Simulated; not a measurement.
# How long does CCSD(T) take for C2HK2O?

C2HK2O (SMILES [CH]12[C]34[O]5->[K]13[K]254) has 6 atoms, and is taken here as neutral and with spin multiplicity 2. A run at the CCSD(T)/def2-SVP level (95 basis functions) took 31 s, on 2 threads of an Arm Neoverse V1. Every run below took under a minute.

Neighbour distances include: K–K 3.89 Å, K–O 2.77 Å, K–C 2.78 to 3.07 Å, C–O 1.23 Å. Single points, computed with an electronic-structure code. Settings: unrestricted. Each run used 2 threads of an Arm Neoverse V1.

| Method | Basis | Energy (hartree) | Correlation energy (hartree) | Dipole (D) | Wall time | Notes |
| --- | --- | --- | --- | --- | --- | --- |
| PBE0 | def2-TZVPD (195 functions) | −1351.42415 | – | 0.38 | 21 s | also forces |
| MP2 | def2-TZVPP (173 functions) | −1350.41849 | −0.87974 | – | 18 s | 13 frozen orbitals |
| CCSD(T) | def2-SVP (95 functions) | −1349.79069 | −0.58440 | – | 31 s | 13 frozen orbitals |

No ratio to PBE0/def2-TZVPD is drawn for MP2/def2-TZVPP or CCSD(T)/def2-SVP, since the runs differ in settings.

Another geometry was used too. Neighbour distances include: K–K 3.59 Å, K–O 2.51 Å, K–C 2.69 to 3.13 Å, C–O 1.24 Å. Single point, run with an electronic-structure code. Settings: def2-SVP (95 functions); unrestricted; no search from other starts. r²SCAN-D4 took 6.6 s on 2 threads of an Arm Neoverse V1. Result: energy −1351.45342 hartree.

The CCSD(T)/def2-SVP run was launched with `dft run input.yaml --threads 2 --pin off --max-ram 4350MiB --events-out events.jsonl --progress --plain --runs-dir runs`.

Times are wall-clock times, each measured once on a shared host, where other jobs can slow it. The times of the program are those of a development build of December 2026. Unless noted, its times include a search for a lower state from other starts. Results belong to these settings; their convergence is not shown here.
